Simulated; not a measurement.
# LiGa15N16H at 3 levels of theory: results, times and hardware

The system is a supercell of composition LiGa15N16H. A run at the HSE06 level (33 atoms, 1×1×1 shifted k mesh) needed 98 s, on 8 threads of an Intel Xeon Platinum 8375C (Ice Lake), building on an earlier run. Every run below took under five minutes.

Cell: 33 atoms, edges of 6.437, 6.437 and 10.487 Å, angles of 90°, 90° and 120°, 11.40 Å³ per atom. Single points with forces, run with an electronic-structure code. Settings: a 1×1×1 shifted k mesh; spin-polarised; total moment held. Each one ran with 8 threads of an Intel Xeon Platinum 8375C (Ice Lake).

| Method | Basis | Gap (eV) | Largest force (eV/Å) | Net moment (μB) | Wall time | Notes |
| --- | --- | --- | --- | --- | --- | --- |
| PBE | PAW (an earlier set), 550 eV | 0.26 | 0.021 | 1.00 | 8.9 s |  |
| r²SCAN | PAW (an earlier set), 500 eV | 0.38 | 0.449 | 1.00 | 13 s |  |
| HSE06 | PAW (an earlier set), 420 eV | 1.18 | 0.524 | 1.00 | 98 s | started from an earlier run; also populations, field gradients and analysis of states |

No ratio to PBE is drawn for r²SCAN or HSE06, since the runs differ in settings. At one k point in this cell, the results of HSE06 may be off.

The HSE06 run was launched with `dft run input.yaml --threads 8 --pin off --max-ram 19783MiB --backend cpu --events-out ev --progress --plain --runs-dir out`.

Times are wall-clock times, each measured once on a host shared with other jobs, which makes it rough. The program was a development build of December 2026, and later builds may differ in speed. With spin, its times can include a search for a lower state. Gaps lie between the cell's highest filled and lowest empty level on the k mesh. The 1×1×1 mesh is coarse, and a denser one would cost more. Results belong to these settings; their convergence is not shown here.
